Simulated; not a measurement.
# GeNH2: results and run times by method

GeNH2 has 4 atoms, and is taken here with a charge of +1 and with spin multiplicity 3, which need not be its ground state. A run at the CCSDT(Q)/cc-pVDZ level (51 basis functions) finished in 15 s, on 1 thread of an Arm Neoverse V2. Every run below took under a minute.

Neighbour distances: Ge–N 1.73 Å, Ge–H 1.53 Å. Single points, computed with an electronic-structure code. Settings: unrestricted.

| Method | Basis | Energy (hartree) | Correlation energy (hartree) | Wall time | Hardware | Notes |
| --- | --- | --- | --- | --- | --- | --- |
| PBE | cc-pVDZ (51 functions) | −2132.06014 | – | 2.4 s | 1 thread, Arm Neoverse V2 |  |
| revPBE | cc-pVDZ (51 functions) | −2132.27421 | – | 2.4 s | 1 thread, Arm Neoverse V2 |  |
| r²SCAN | cc-pVDZ (51 functions) | −2132.40297 | – | 3.6 s | 1 thread, Arm Neoverse V2 |  |
| HF | cc-pVDZ (51 functions) | −2130.55342 | – | 1.3 s | 1 thread, Arm Neoverse V2 |  |
| B3LYP | cc-pVDZ (51 functions) | −2132.49148 | – | 1.8 s | 1 thread, Arm Neoverse V2 |  |
| PBE0 | cc-pVDZ (51 functions) | −2132.12016 | – | 1.9 s | 1 thread, Arm Neoverse V2 |  |
| ωB97M-V | cc-pVDZ (51 functions) | −2132.30758 | – | 7.0 s | 1 thread, Arm Neoverse V2 |  |
| B2PLYP | cc-pVDZ (51 functions) | −2131.97590 | – | 2.7 s | 1 thread, Arm Neoverse V2 | 15 frozen orbitals |
| MP2 | cc-pVDZ (51 functions) | −2130.72018 | −0.16676 | 2.3 s | 1 thread, Arm Neoverse V2 | 15 frozen orbitals; also forces |
| RPA@PBE | cc-pVDZ (51 functions) | −2130.86419 | −0.34967 | 4.5 s | 1 thread, Arm Neoverse V2 | 15 frozen orbitals |
| CCSD(T) | cc-pVDZ (51 functions) | −2130.75992 | −0.20650 | 3.9 s | 1 thread, Arm Neoverse V2 | 15 frozen orbitals |
| CCSD(T) | cc-pVTZ (101 functions) | −2130.89788 | −0.25358 | 5.5 s | 1 × NVIDIA H100 + 2 threads, AMD EPYC 7R13 (Zen 3) | 15 frozen orbitals; also forces |
| CCSDT(Q) | cc-pVDZ (51 functions) | −2130.76132 | −0.20789 | 15 s | 1 thread, Arm Neoverse V2 | 15 frozen orbitals |

No ratio to PBE/cc-pVDZ is drawn for the higher levels, because of different hardware or settings or searches for a lower state. CCSDT(Q)/cc-pVDZ lies 1.40 millihartree below CCSD(T)/cc-pVDZ.

Another geometry was used too. Neighbour distances: Ge–N 1.94 Å, Ge–H 1.55 Å. Single points, computed with an electronic-structure code. Settings: cc-pVDZ (51 functions). Each one ran with 1 thread of an Intel Xeon at 2.5 GHz.

| Method | Energy (hartree) | Wall time | Notes |
| --- | --- | --- | --- |
| PBE | −2132.04782 | 4.0 s | unrestricted |
| SC-NEVPT2(4,5) | −2130.71045 | 12 s | frozen core; restricted open-shell |

No ratio is drawn from the two times, since the runs differ in settings.

The CCSDT(Q)/cc-pVDZ run was launched with `dft run in.yaml --threads 1 --pin off --events-out ev --progress --plain --max-ram 2393MiB`.

Times are wall-clock times, each measured once on a host shared with other jobs, which makes it rough. Other jobs may have used the GPU too. The times of the program are those of a development build of December 2026. Unless noted, its times include a search for a lower state from other starts. The results hold for the settings shown, and need not be converged.
